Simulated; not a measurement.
# The cost of calculations on LaSi

The system is a crystal of composition LaSi. A run at the r²SCAN level (2 atoms, 10×10×10 k mesh) finished in 2.9 s, on 2 threads of an Arm Neoverse V2. Every run below took under ten seconds.

Cell: 2 atoms, space group Pm-3m, edges of 3.717 Å, angles of 90°, 25.69 Å³ per atom. Single points with forces and stress, run with an electronic-structure code. Settings: no spin polarisation. Each run used 2 threads of an Arm Neoverse V2.

| Method | Basis | k mesh | Gap (eV) | Pressure (GPa) | Wall time |
| --- | --- | --- | --- | --- | --- |
| PBE | PAW, 420 eV | 6×6×6 | none | 0.0 | 0.60 s |
| r²SCAN | PAW, 500 eV | 10×10×10 | none | 0.7 | 2.9 s |

No ratio is drawn from the two times, since the runs differ in settings.

The r²SCAN run was launched with `dft run input.yaml --threads 2 --pin off --max-ram 2662MiB --backend cpu --events-out ev --progress --plain --runs-dir out`.

Times are wall-clock times, each measured once on a shared host, where other jobs can slow it. The program was a development build of December 2026, and later builds may differ in speed. Results belong to these settings; their convergence is not shown here.
